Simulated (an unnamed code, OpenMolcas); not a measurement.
# What MN15 cost for C4H8O2

C4H8O2 has 14 atoms, and is taken here with a charge of −1 and with spin multiplicity 2. A run at the MN15/ANO-RCC-VDZP level (124 basis functions) finished in 6.9 min in OpenMolcas, on 1 thread of an Arm Neoverse V1.

Neighbour distances: C–O 1.40 to 1.42 Å, C–C 1.52 to 1.54 Å, C–H 1.08 to 1.11 Å. Single point, run with OpenMolcas 26.06. Settings: ANO-RCC-VDZP (124 functions); unrestricted; DKH2. MN15 took 6.9 min on 1 thread of an Arm Neoverse V1. Result: energy −307.59192 hartree.

The highest filled level lies above zero in at least one run, where the extra charge is then held only by the finite basis.

Another geometry was used too. Neighbour distances: C–O 1.40 to 1.42 Å, C–C 1.50 to 1.53 Å, C–H 1.09 to 1.11 Å. Single point with forces, run with the unnamed code. Settings: def2-mTZVPP (164 functions); unrestricted; wPBEh. Result: energy −307.31347 hartree.

The MN15/ANO-RCC-VDZP run was launched with `pymolcas job.input > job.log`.

Each time is the wall time of a single run on a shared host, where other jobs can slow it. The results hold for the settings shown, and need not be converged.
